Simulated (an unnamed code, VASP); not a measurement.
# How long does HSE06 take for SrIF?

The system is a slab of composition SrIF. A run at the HSE06 level (3 atoms, 6×6×1 k mesh) needed 2.9 min in the unnamed code, on 4 threads of an Arm Neoverse V2.

Cell: 3 atoms, edges of 4.091, 4.091 and 31.009 Å, angles of 90°, 90° and 120°. Single points with forces, stress and bands on a path, computed with the unnamed code. Settings: no spin polarisation. Hardware for each run: 4 threads of an Arm Neoverse V2.

| Method | Basis | k mesh | Gap (eV) | Largest force (eV/Å) | Wall time | Notes |
| --- | --- | --- | --- | --- | --- | --- |
| PBE | PAW, 420 eV | 12×12×1 | 2.32 | 0.072 | 11 s |  |
| r²SCAN | PAW, 500 eV | 12×12×1 | 2.74 | 0.003 | 20 s | also fields on a grid |
| HF | PAW, 420 eV | 6×6×1 | 6.51 | 0.340 | 4.2 min |  |
| HSE06 | PAW, 420 eV | 6×6×1 | 3.11 | 0.054 | 2.9 min |  |
| PBE0 | PAW, 420 eV | 6×6×1 | 3.79 | 0.054 | 3.2 min |  |

With matching settings and hardware, PBE0 took about 0.76 times as long as HF. A ratio under one can come from fewer iterations or a quieter host.

The cell is the same as above. Single points with forces and stress, run with VASP 6.6.1. Settings: no spin polarisation. Hardware for each run: 1 MPI rank on an AMD EPYC (Zen 5).

| Method | Basis | k mesh | Gap (eV) | Largest force (eV/Å) | Notes |
| --- | --- | --- | --- | --- | --- |
| PBE | PAW (F, I, Sr_sv), 520 eV | 12×12×1 | 2.33 | 0.091 | also fields on a grid |
| r²SCAN | PAW (F, I, Sr_sv), 580 eV | 12×12×1 | 2.76 | 0.023 |  |
| HSE06 | PAW (F, I, Sr_sv), 520 eV | 6×6×1 | 3.13 | 0.037 |  |

The starting cell is the same as above. Relaxation of the atoms and part of the cell, computed with the unnamed code. Settings: plane waves to 420 eV with PAW; a 6×6×1 k mesh; no spin polarisation. HSE06 took 7.2 min on 4 threads of an Arm Neoverse V2. Result: gap 3.16 eV.

Another structure of this composition, at the start: 3 atoms, edges of 4.108, 4.108 and 31.009 Å, angles of 90°, 90° and 120°. Relaxations of the atoms and part of the cell, computed with the unnamed code. Settings: a 6×6×1 k mesh; no spin polarisation. Each run used 4 threads of an Arm Neoverse V2.

| Method | Basis | Gap (eV) | Wall time | Notes |
| --- | --- | --- | --- | --- |
| LDA | PAW, 420 eV | 2.03 | 17 s | also fields on a grid |
| r²SCAN | PAW, 500 eV | 2.74 | 33 s |  |

No ratio is drawn from the two times, since the runs differ in settings.

The HSE06 (unnamed code, single point) run was launched with `dft run input.yaml --threads 4 --pin off --max-ram 5529MiB --backend cpu --events-out ev --progress --plain --runs-dir out`.

Each time is the wall time of a single run on a shared host, where other jobs can slow it. The times of the unnamed code are those of a development build of December 2026. Gaps lie between the cell's highest filled and lowest empty level on the k mesh. Results belong to these settings; their convergence is not shown here.
